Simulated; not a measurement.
# Hf6PO16: results and run times by method

The system is a supercell of composition Hf6PO16. A run at the HSE06 level (23 atoms, 1×1×1 shifted k mesh) finished in 33 s, on 8 threads of an AMD EPYC 9R45 (Zen 5), building on an earlier run. Every run below took under a minute.

Cell: 23 atoms, edges of 7.471, 6.784 and 7.336 Å, angles of 63.8°, 65.7° and 61.7°, 12.35 Å³ per atom. Single points with forces, computed with an electronic-structure code. Settings: a 1×1×1 shifted k mesh; spin-polarised; total moment held. Each one ran with 8 threads of an AMD EPYC 9R45 (Zen 5).

| Method | Basis | Gap (eV) | Largest force (eV/Å) | Net moment (μB) | Wall time | Notes |
| --- | --- | --- | --- | --- | --- | --- |
| PBE | PAW (an earlier set), 550 eV | 0.48 | 0.012 | 1.00 | 3.8 s |  |
| r²SCAN | PAW (an earlier set), 500 eV | 0.81 | 0.738 | 1.00 | 6.1 s |  |
| HSE06 | PAW (an earlier set), 420 eV | 1.89 | 1.217 | 1.00 | 33 s | started from an earlier run; also populations, field gradients and analysis of states |

No ratio to PBE is drawn for r²SCAN or HSE06, since the runs differ in settings. At one k point in this cell, the results of HSE06 may be off.

The HSE06 run was launched with `dft run input.yaml --threads 8 --pin off --max-ram 18841MiB --backend cpu --events-out ev --progress --plain --runs-dir out`.

Times are wall-clock times, each measured once on a host shared with other jobs, which makes it rough. The times of the program are those of a development build of December 2026. With spin, its times can include a search for a lower state. Gaps lie between the cell's highest filled and lowest empty level on the k mesh. The 1×1×1 mesh is coarse, and a denser one would cost more. The results hold for the settings shown, and need not be converged.
